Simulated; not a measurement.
How long does CCSD(T) take for Si2H2BrClF?

Si2H2BrClF (SMILES F[Si+](Br)[SiH2]Cl) has 7 atoms, and is taken here with a charge of +1 and with spin multiplicity 1. A run at the CCSD(T)/def2-SVP level (110 basis functions) needed 16 s, on 2 threads of an Intel Xeon Platinum 8375C (Ice Lake).

Neighbour distances include: Si–Br 2.13 Å, Si–Cl 2.03 Å, Si–Si 2.41 Å, Si–F 1.59 Å. Single points, run with an electronic-structure code. Hardware for each run: 2 threads of an Intel Xeon Platinum 8375C (Ice Lake).

Method   Basis                       Energy (hartree)  Correlation energy (hartree)  HOMO–LUMO gap (eV)  Wall time  Notes
PBE0     def2-TZVPD (247 functions)  −3713.52269       –                             5.44                14 s       also forces
MP2      def2-TZVPP (233 functions)  −3711.25047       −0.91817                      –                   8.4 s      25 frozen orbitals
CCSD(T)  def2-SVP (110 functions)    −3710.28016       −0.77277                      –                   16 s       25 frozen orbitals

No ratio to PBE0/def2-TZVPD is drawn for MP2/def2-TZVPP or CCSD(T)/def2-SVP, since the runs differ in settings.

Another geometry was used too. Neighbour distances include: Si–Br 2.16 Å, Si–Cl 1.97 Å, Si–Si 2.44 Å, Si–F 1.59 Å. Single point, computed with an electronic-structure code. Settings: def2-SVP (110 functions); no search from other starts. r²SCAN-D4 took 1.7 s on 2 threads of an Intel Xeon Platinum 8375C (Ice Lake). Result: energy −3713.35799 hartree, HOMO–LUMO gap 3.98 eV.

The CCSD(T)/def2-SVP run was launched with:
    dft run input.yaml --threads 2 --pin off --max-ram 4350MiB --events-out events.jsonl --progress --plain --runs-dir runs

Times are wall-clock times, each measured once on a shared host, where other jobs can slow it. The times of the program are those of a development build of December 2026. Unless noted, its times include a search for a lower state from other starts. The results hold for the settings shown, and need not be converged.
